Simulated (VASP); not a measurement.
# How long does r²SCAN take for Ru?

The system is a crystal of composition Ru. A relaxation of cell and atoms at the r²SCAN level (2 atoms, 9×9×9 k mesh) finished in 7.0 min in VASP, with 1 MPI rank on an AMD EPYC 9R45 (Zen 5). Every run below took under ten minutes.

Starting cell: 2 atoms, space group Fd-3m, edges of 3.684 Å, angles of 60°, 17.68 Å³ per atom. Relaxations of cell and atoms, computed with VASP 6.6.1. Settings: no spin polarisation.
- PBE (plane waves to 600 eV with PAW (Ru_pv); 15×15×15 mesh): 8.0 min with 1 MPI rank on an Intel Xeon Platinum 8259CL (Cascade Lake); relaxed volume 20.33 Å³/atom, no gap
- r²SCAN (plane waves to 550 eV with PAW (Ru_pv); 9×9×9 mesh): 7.0 min with 1 MPI rank on an AMD EPYC 9R45 (Zen 5); relaxed volume 19.92 Å³/atom, no gap

No ratio is drawn from the two times, since the runs differ in hardware and settings. The time of r²SCAN includes a first relaxation with PBE, which took 50 s.

Each step of the r²SCAN run was launched with `mpirun -np 1 vasp_std > vasp.out`.

Each time is the wall time of a single run on a host shared with other jobs, which makes it rough. Results belong to these settings; their convergence is not shown here.
